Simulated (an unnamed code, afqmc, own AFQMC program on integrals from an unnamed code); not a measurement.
# CuNH3 at 8 levels of theory: results, times and hardware

CuNH3 has 5 atoms, and is taken here as neutral and with spin multiplicity 4, which need not be its ground state. A run at the CCSD(T)/def2-QZVPP level (247 basis functions) finished in 33 s in the unnamed code, on one NVIDIA H100 GPU and 1 thread of an AMD EPYC 7R13 (Zen 3).

Neighbour distances: Cu–N 1.92 Å, Cu–H 1.72 Å, N–H 1.02 Å. Single points, computed with the unnamed code. Settings: unrestricted.

| Method | Basis | Energy (hartree) | Correlation energy (hartree) | Wall time | Hardware | Notes |
| --- | --- | --- | --- | --- | --- | --- |
| PBE | def2-TZVP (94 functions) | −1696.62406 | – | 4.1 s | 1 thread, AMD EPYC 7R13 (Zen 3) |  |
| r²SCAN | def2-TZVP (94 functions) | −1696.89780 | – | 8.0 s | 1 thread, AMD EPYC 7R13 (Zen 3) |  |
| B3LYP | def2-TZVP (94 functions) | −1696.98455 | – | 4.8 s | 1 thread, AMD EPYC 7R13 (Zen 3) |  |
| PBE0 | def2-TZVP (94 functions) | −1696.61720 | – | 6.0 s | 1 thread, AMD EPYC 7R13 (Zen 3) |  |
| ωB97M-V | def2-TZVP (94 functions) | −1696.79552 | – | 33 s | 1 thread, AMD EPYC 7R13 (Zen 3) |  |
| B2PLYP | def2-TZVP (94 functions) | −1696.56086 | – | 9.5 s | 1 thread, AMD EPYC 7R13 (Zen 3) | 10 frozen orbitals |
| CCSD(T) | def2-TZVPP (137 functions) | −1695.68668 | −0.63954 | 14 s | 1 × NVIDIA H100 + 1 thread, AMD EPYC 7R13 (Zen 3) | 10 frozen orbitals |
| CCSD(T) | def2-QZVPP (247 functions) | −1695.77394 | −0.68068 | 33 s | 1 × NVIDIA H100 + 1 thread, AMD EPYC 7R13 (Zen 3) | 10 frozen orbitals |

No ratio to PBE/def2-TZVP is drawn for the higher levels, because of different hardware or settings or searches for a lower state. The T1 diagnostic reaches 0.070, so coupled cluster is less dependable here than usual.

The geometry is the same as above. Single point, run with afqmc (an in-house AFQMC program). Settings: def2-TZVP (94 functions); unrestricted; 19 correlated electrons; integrals made beforehand. AFQMC/HF (phaseless, with the HF trial state; statistical error 1.27 millihartree) on one NVIDIA H100 GPU and 2 threads of an AMD EPYC 7R13 (Zen 3). Result: energy −1695.60489 hartree.

The CCSD(T)/def2-QZVPP run was launched with `dft run in.yaml --threads 1 --pin off --events-out ev --progress --plain --max-ram 24576MiB --backend cuda --devices 0, --max-vram 18GiB`.

Times are wall-clock times, each measured once on a shared host, where other jobs can slow it. Other jobs may have used the GPU too. The times of the unnamed code are those of a development build of December 2026. Unless noted, its times include a search for a lower state from other starts. The results hold for the settings shown, and need not be converged.
